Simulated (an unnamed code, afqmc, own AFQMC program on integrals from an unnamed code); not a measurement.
The cost of calculations on AlB

AlB has 2 atoms, and is taken here as neutral and with spin multiplicity 3, which need not be its ground state.

Neighbour distances: Al–B 2.02 Å. The geometry need not be a minimum. Single points, computed with the unnamed code.

Method               Basis                   Energy (hartree)  Correlation energy (hartree)  Wall time  Hardware                                               Notes
BLYP                 cc-pVDZ (32 functions)  −267.08762        –                             2.1 s      1 thread, Arm Neoverse N1                              unrestricted
PBE                  cc-pVDZ (32 functions)  −266.91550        –                             2.2 s      1 thread, Arm Neoverse N1                              unrestricted
r²SCAN               cc-pVDZ (32 functions)  −267.04661        –                             9.0 s      1 thread, Arm Neoverse N1                              unrestricted
HF                   cc-pVDZ (32 functions)  −266.44792        –                             1.1 s      1 thread, Arm Neoverse N1                              unrestricted
B3LYP                cc-pVDZ (32 functions)  −267.10996        –                             3.3 s      1 thread, Arm Neoverse N1                              unrestricted
PBE0                 cc-pVDZ (32 functions)  −266.93801        –                             2.1 s      1 thread, Arm Neoverse N1                              unrestricted
ωB97M-V              cc-pVDZ (32 functions)  −267.05884        –                             9.5 s      1 thread, Arm Neoverse N1                              unrestricted
B2PLYP               cc-pVDZ (32 functions)  −266.93445        –                             6.0 s      1 thread, Arm Neoverse N1                              6 frozen orbitals; unrestricted
MP2                  cc-pVDZ (32 functions)  −266.52401        −0.07860                      0.21 s     1 thread, Intel Xeon Platinum 8488C (Sapphire Rapids)  6 frozen orbitals; unrestricted; no search from other starts
RPA@PBE              cc-pVDZ (32 functions)  −266.64392        −0.22896                      4.1 s      1 thread, Arm Neoverse N1                              6 frozen orbitals; unrestricted
FIC-NEVPT4(SD)(6,4)  cc-pVDZ (32 functions)  −266.54678        –                             1.6 s      1 thread, Intel Xeon Platinum 8488C (Sapphire Rapids)  frozen core; restricted open-shell
CCSD(T)              STO-3G (14 functions)   −263.19543        −0.06305                      0.78 s     1 thread, Arm Neoverse N1                              6 frozen orbitals; restricted open-shell; also forces
CCSDT                STO-3G (14 functions)   −263.19633        −0.06343                      1.2 s      1 thread, Arm Neoverse N1                              6 frozen orbitals; unrestricted
full CI              cc-pVDZ (32 functions)  −266.57332        –                             55 s       1 thread, Arm Neoverse N1                              6 frozen orbitals; restricted open-shell
full CI              cc-pVDZ (32 functions)  −266.57332        –                             6.0 s      1 × NVIDIA H100 + 1 thread, AMD EPYC 7R13 (Zen 3)      6 frozen orbitals; restricted open-shell

No ratio to PBE/cc-pVDZ is drawn for the higher levels, because of different hardware or settings or searches for a lower state. ⟨S²⟩ of the unrestricted determinant reaches 2.64, against 2.00 for a pure spin state. The T1 diagnostic reaches 0.045, so coupled cluster is less dependable here than usual.

Another geometry was used too. Neighbour distances: Al–B 2.08 Å. Single points, run with the unnamed code. Settings: aug-cc-pVTZ (96 functions); unrestricted. Each one ran with one NVIDIA H100 GPU and 2 threads of an AMD EPYC 7R13 (Zen 3).

Method   Energy (hartree)  Correlation energy (hartree)  Wall time  Notes
PBE      −266.92679        –                             2.9 s
r²SCAN   −267.05752        –                             5.0 s
PBE0     −266.94791        –                             2.8 s
B2PLYP   −266.95193        –                             4.7 s      6 frozen orbitals
RPA@PBE  −266.69350        −0.27195                      4.0 s      6 frozen orbitals

No ratio to PBE is drawn for the higher levels, because of searches for a lower state. ⟨S²⟩ of the unrestricted determinant reaches 2.29, against 2.00 for a pure spin state.

Neighbour distances: Al–B 2.02 Å. Single point, computed with afqmc (an in-house AFQMC program). Settings: aug-cc-pVDZ (50 functions); unrestricted; 6 correlated electrons; integrals made beforehand. AFQMC/CISD (phaseless, with the CISD trial state; statistical error 0.15 millihartree) result: energy −266.57397 hartree.

The AFQMC/CISD/aug-cc-pVDZ run was launched with:
    afqmc ham --method phaseless --trial cisd --walkers 4000 --populations 20 --least-time 60 --time-step 0.005 --steps-per-block 50 --equilibration-blocks 28 --max-blocks 4000 --target-error 0.00015 --factor-cut 1e-05 --start spin_pure --seed 7544 --release-times 0.24,0.51,0.99,1.62,2.4 --release-step 0.03 --release-every 3 --taylor-order 6

Times are wall-clock times, each measured once on a host shared with other jobs, which makes it rough. Other jobs may have used the GPU too. The times of the unnamed code are those of a development build of December 2026. Unless noted, its times include a search for a lower state from other starts. The results hold for the settings shown, and need not be converged.
